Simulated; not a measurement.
C2H10BNSi at 2 levels of theory: results, times and hardware

C2H10BNSi (SMILES NCBC[SiH3]) has 15 atoms, and is taken here as neutral and with spin multiplicity 3, which need not be its ground state. A run at the B3LYP/cc-pVTZ-DK level (294 basis functions) needed 21 s, on 4 threads of an Arm Neoverse V1. Every run below took under five minutes.

Neighbour distances include: Si–C 1.89 Å, C–N 1.45 Å, B–C 1.54 to 1.56 Å, Si–H 1.49 Å. Single point, run with an electronic-structure code. Settings: cc-pVTZ-DK (294 functions); unrestricted. B3LYP took 21 s on 4 threads of an Arm Neoverse V1. Result: energy −451.90833 hartree.

Another geometry was used too. Neighbour distances include: Si–C 1.81 Å, C–N 1.56 Å, B–C 1.46 to 1.57 Å, Si–H 1.51 to 1.58 Å. The geometry need not be a minimum. Single point, run with an electronic-structure code. Settings: ANO-RCC-VTZP (294 functions); unrestricted. r²SCAN-D3(BJ)-ATM took 3.1 min on 4 threads of an Arm Neoverse V1. Result: energy −451.73990 hartree.

The B3LYP/cc-pVTZ-DK run was launched with:
    dft run in.yaml --threads 4 --pin off --events-out ev --progress --plain --max-ram 10444MiB

Each time is the wall time of a single run on a shared host, where other jobs can slow it. The times of the program are those of a development build of December 2026. Unless noted, its times include a search for a lower state from other starts. The results hold for the settings shown, and need not be converged.
